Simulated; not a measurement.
# What PBEsol and HSE06 cost for Ba7Hf8BiO24

The system is a supercell of composition Ba7Hf8BiO24. A run at the HSE06 level (40 atoms, 1×1×1 shifted k mesh) needed 20 s, on one NVIDIA GB200 GPU and 8 threads of an Arm Neoverse V2.

Cell: 40 atoms, edges of 8.315 Å, angles of 90°, 14.37 Å³ per atom. Single point with forces, populations and analysis of states, run with an electronic-structure code. Settings: plane waves to 420 eV with PAW; a 1×1×1 shifted k mesh; spin-polarised; symmetry off. HSE06 took 20 s on one NVIDIA GB200 GPU and 8 threads of an Arm Neoverse V2. Result: gap 1.85 eV, largest force 0.196 eV/Å, net moment 1.00 μB.

Starting cell: 40 atoms, edges of 8.315 Å, angles of 90°, 14.37 Å³ per atom. Its atoms' positions may differ from those above. Relaxation of the atoms, run with an electronic-structure code. Further output: populations. Settings: plane waves to 420 eV with PAW; a 1×1×1 shifted k mesh; spin-polarised; symmetry off. PBEsol took 9.6 s on one NVIDIA GB200 GPU and 8 threads of an Arm Neoverse V2. Result: gap 0.69 eV, net moment 1.00 μB.

The HSE06 run was launched with `dft run in.yaml --threads 8 --pin off --max-ram 118750MiB --runs-dir r --events-out ev --progress --plain --backend cuda --devices 0, --max-vram 170GiB`.

Each time is the wall time of a single run on a host shared with other jobs, which makes it rough. Other jobs may have used the GPU too. The times of the program are those of a development build of December 2026. With spin, its times can include a search for a lower state. Gaps lie between the cell's highest filled and lowest empty level on the k mesh. The 1×1×1 mesh is coarse, and a denser one would cost more. The results hold for the settings shown, and need not be converged.
